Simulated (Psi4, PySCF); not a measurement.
# C2ClFN: results and run times by method

C2ClFN (SMILES N#C[C-](F)Cl) has 5 atoms, and is taken here with a charge of −1 and with spin multiplicity 1.

Neighbour distances: C–Cl 1.81 Å, C–F 1.41 Å, C–N 1.17 Å, C–C 1.38 Å. NMR calculations, run with PySCF 2.14.0 (with in-house routines). Settings: density fitting. Each one ran with 1 thread of an Arm Neoverse V1.

| Method | Basis | Mean C shielding (ppm) | HOMO–LUMO gap (eV) | Wall time | Notes |
| --- | --- | --- | --- | --- | --- |
| BLYP | cc-pVTZ (154 functions) | 28.4 | 2.77 | 12 s |  |
| PBE0 | pcSseg-1 (92 functions) | 35.6 | 5.07 | 5.6 s | also field gradients |

No ratio is drawn from the two times, since the runs differ in settings.

Neighbour distances: C–Cl 1.81 Å, C–F 1.41 Å, C–N 1.17 Å, C–C 1.38 Å. Single point, computed with Psi4 1.11. Settings: aug-cc-pVDZ (119 functions), CCSD (9 frozen orbitals). Result: energy −689.91570 hartree, correlation energy −0.80063 hartree.

The CCSD/aug-cc-pVDZ run was launched with `psi4 -i calc.dat -o calc.out -n 1`.

Each time is the wall time of a single run on a host shared with other jobs, which makes it rough. The results hold for the settings shown, and need not be converged.
